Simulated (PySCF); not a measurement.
# C4H7NSi: results and run times by method

C4H7NSi (SMILES C#CCC=N[SiH3]) has 13 atoms, and is taken here as neutral and with spin multiplicity 1. An NMR calculation at the B3LYP/pcSseg-1 level (144 basis functions) needed 12 s in PySCF, on 1 thread of an Arm Neoverse V1. Every run below took under a minute.

Neighbour distances include: Si–N 1.75 Å, C–N 1.26 Å, C–C 1.21 to 1.51 Å, Si–H 1.49 to 1.50 Å. NMR calculations, run with PySCF 2.14.0 (with in-house routines). Settings: pcSseg-1 (144 functions); density fitting. Hardware for each run: 1 thread of an Arm Neoverse V1.
- OPBE: 18 s; mean C shielding 96.6 ppm, mean H shielding 26.65 ppm, HOMO–LUMO gap 4.08 eV
- PBE: 18 s; mean C shielding 88.2 ppm, mean H shielding 26.63 ppm, HOMO–LUMO gap 4.03 eV
- B3LYP: 12 s; mean C shielding 87.2 ppm, mean H shielding 26.96 ppm, HOMO–LUMO gap 6.08 eV
- B97-2: 12 s; mean C shielding 93.3 ppm, mean H shielding 26.94 ppm, HOMO–LUMO gap 6.21 eV
- PBE0: 12 s; mean C shielding 91.5 ppm, mean H shielding 26.78 ppm, HOMO–LUMO gap 6.54 eV

With matching settings and hardware, PBE0 took about 0.63 times as long as PBE. A ratio under one can come from fewer iterations or a quieter host.

Each time is the wall time of a single run on a shared host, where other jobs can slow it. The results hold for the settings shown, and need not be converged.
